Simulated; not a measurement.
# Ga13P13H30 at 3 levels of theory: results, times and hardware

Ga13P13H30 has 56 atoms, and is taken here as neutral and with spin multiplicity 1. A run at the PBE0-D4/def2-TZVP level (1285 basis functions) took 16 s, on one NVIDIA H100 GPU and 11 threads of an AMD EPYC 7R13 (Zen 3), building on an earlier run.

Neighbour distances: Ga–P 2.33 to 2.43 Å, Ga–H 1.57 to 1.58 Å, P–H 1.43 Å. Single points, run with an electronic-structure code. Settings: def2-TZVP (1285 functions); no search from other starts; density fitting; started from an earlier run. Hardware for each run: one NVIDIA H100 GPU and 11 threads of an AMD EPYC 7R13 (Zen 3).

| Method | Energy (hartree) | HOMO–LUMO gap (eV) | Dipole (D) | Wall time | Notes |
| --- | --- | --- | --- | --- | --- |
| PBE-D4 | −29473.90031 | 3.78 | 8.85 | 12 s | also forces |
| r²SCAN-D4 | −29479.24402 | 4.16 | 9.32 | 13 s | also forces |
| PBE0-D4 | −29474.83314 | 5.48 | – | 16 s |  |

No ratio to PBE-D4 is drawn for r²SCAN-D4 or PBE0-D4, because of different settings or a start from an earlier run.

The PBE0-D4 run was launched with `dft run in.yaml --threads 11 --pin off --events-out ev --progress --plain --max-ram 174080MiB --backend cuda --devices 0, --max-vram 75GiB`.

Times are wall-clock times, each measured once on a host shared with other jobs, which makes it rough. The times of the program are those of a development build of December 2026. The results hold for the settings shown, and need not be converged.
